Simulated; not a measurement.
# What r²SCAN and CCSD(T) cost for C6H5NS2

C6H5NS2 (SMILES Nc1csc2ccsc12) has 14 atoms, and is taken here as neutral and with spin multiplicity 1. A run at the CCSD(T)/def2-SVP level (159 basis functions) took 55 s, on 4 threads of an Arm Neoverse V1. Every run below took under a minute.

Neighbour distances include: C–S 1.74 to 1.75 Å, C–N 1.39 Å, C–C 1.38 to 1.44 Å, N–H 1.02 Å. Single points, run with an electronic-structure code. Each run used 4 threads of an Arm Neoverse V1.

| Method | Basis | Energy (hartree) | Correlation energy (hartree) | Wall time | Notes |
| --- | --- | --- | --- | --- | --- |
| MP2 | def2-TZVPP (371 functions) | −1081.22902 | −1.50496 | 16 s | 17 frozen orbitals |
| CCSD(T) | def2-SVP (159 functions) | −1080.44154 | −1.31590 | 55 s | 17 frozen orbitals |

No ratio is drawn from the two times, since the runs differ in settings.

Another geometry was used too. Neighbour distances include: C–S 1.73 to 1.74 Å, C–N 1.38 Å, C–C 1.36 to 1.42 Å, N–H 1.01 Å. Single point, run with an electronic-structure code. Settings: def2-SVP (159 functions); no search from other starts. r²SCAN-D4 took 2.8 s on 4 threads of an Arm Neoverse V1. Result: energy −1082.10379 hartree.

The CCSD(T)/def2-SVP run was launched with `dft run input.yaml --threads 4 --pin off --max-ram 7830MiB --events-out events.jsonl --progress --plain --runs-dir runs`.

Each time is the wall time of a single run on a host shared with other jobs, which makes it rough. The times of the program are those of a development build of December 2026. Unless noted, its times include a search for a lower state from other starts. Results belong to these settings; their convergence is not shown here.
